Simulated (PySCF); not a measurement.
# C3H11DyO4: results and run times by method

C3H11DyO4 has 19 atoms, and is taken here as neutral and with spin multiplicity 1. A run at the CAM-B3LYP level (186 basis functions) finished in 31 s in PySCF, on 4 threads of an Arm Neoverse N1, building on an earlier run. Every run below took under a minute.

Neighbour distances: Dy–O 2.06 to 2.44 Å, C–O 1.37 Å, O–H 0.97 Å, C–H 1.11 Å. Single points with forces, run with PySCF 2.14.0. Settings: Dy lcecp-1-SVP with ECP55, O def2-SVP, C def2-SVP, H def2-SVP (186 functions); density fitting; 9 f electrons in the core, outside the multiplicity; started from an earlier run. Each one ran with 4 threads of an Arm Neoverse N1.
- PBE: 24 s; energy −458.29564 hartree, HOMO–LUMO gap 3.56 eV, dipole 4.75 D
- CAM-B3LYP: 31 s; energy −458.57889 hartree, HOMO–LUMO gap 7.97 eV, dipole 4.89 D

No ratio is drawn from the two times, because of a start from an earlier run.

The CAM-B3LYP run was launched with `OMP_NUM_THREADS=4 python run.py`.

Each time is the wall time of a single run on a host shared with other jobs, which makes it rough. Results belong to these settings; their convergence is not shown here.
